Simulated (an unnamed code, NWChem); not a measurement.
# How long does PBE0-DH take for SbH3?

SbH3 has 4 atoms, and is taken here with a charge of −1 and with spin multiplicity 2. A run at the PBE0-DH/def2-mTZVPP level (51 basis functions) took 1.8 s in the unnamed code, on 2 threads of an Intel Xeon 6975P-C (Granite Rapids).

Neighbour distances: Sb–H 1.69 Å. Single point, run with NWChem 7.3.0. Settings: 6-31G*/def2-SVP (34 functions); unrestricted; core potential; Cartesian functions. M05 result: energy −241.88738 hartree.

The highest filled level lies above zero in at least one run, where the extra charge is then held only by the finite basis.

Another geometry was used too. Neighbour distances: Sb–H 1.72 Å. Single point with forces, computed with the unnamed code. Settings: def2-mTZVPP (51 functions); unrestricted; no search from other starts; core potential. PBE0-DH (4 frozen orbitals) took 1.8 s on 2 threads of an Intel Xeon 6975P-C (Granite Rapids). Result: energy −241.85504 hartree.

The PBE0-DH/def2-mTZVPP run was launched with `dft run in.yaml --threads 2 --pin off --events-out ev --progress --plain --max-ram 4352MiB`.

Times are wall-clock times, each measured once on a shared host, where other jobs can slow it. The times of the unnamed code are those of a development build of December 2026. Results belong to these settings; their convergence is not shown here.
